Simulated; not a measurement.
Timings for Li3N: RPA@HF and PBE0

Li3N has 4 atoms, and is taken here with a charge of +1 and with spin multiplicity 4, which need not be its ground state. A geometry optimisation at the PBE0-D4/def2-TZVP level (73 basis functions) took 8.0 s, on 4 threads of an Arm Neoverse V2. Every run below took under ten seconds.

Neighbour distances: Li–N 1.82 Å, Li–Li 3.15 Å. Single point, run with an electronic-structure code. Settings: STO-3G (20 functions); unrestricted; no search from other starts. RPA@HF (1 frozen orbital) took 0.10 s on 4 threads of an Arm Neoverse V2. Result: energy −75.64514 hartree, correlation energy −0.05950 hartree.

The starting geometry is the same as above. Geometry optimisation, run with an electronic-structure code. Settings: def2-TZVP (73 functions); unrestricted; no search from other starts. PBE0-D4 took 8.0 s on 4 threads of an Arm Neoverse V2. Result: energy −76.92100 hartree.

The PBE0-D4/def2-TZVP run was launched with:
    dft run in.yaml --threads 4 --pin off --events-out ev --progress --plain --max-ram 3916MiB

Each time is the wall time of a single run on a shared host, where other jobs can slow it. The times of the program are those of a development build of December 2026. Results belong to these settings; their convergence is not shown here.
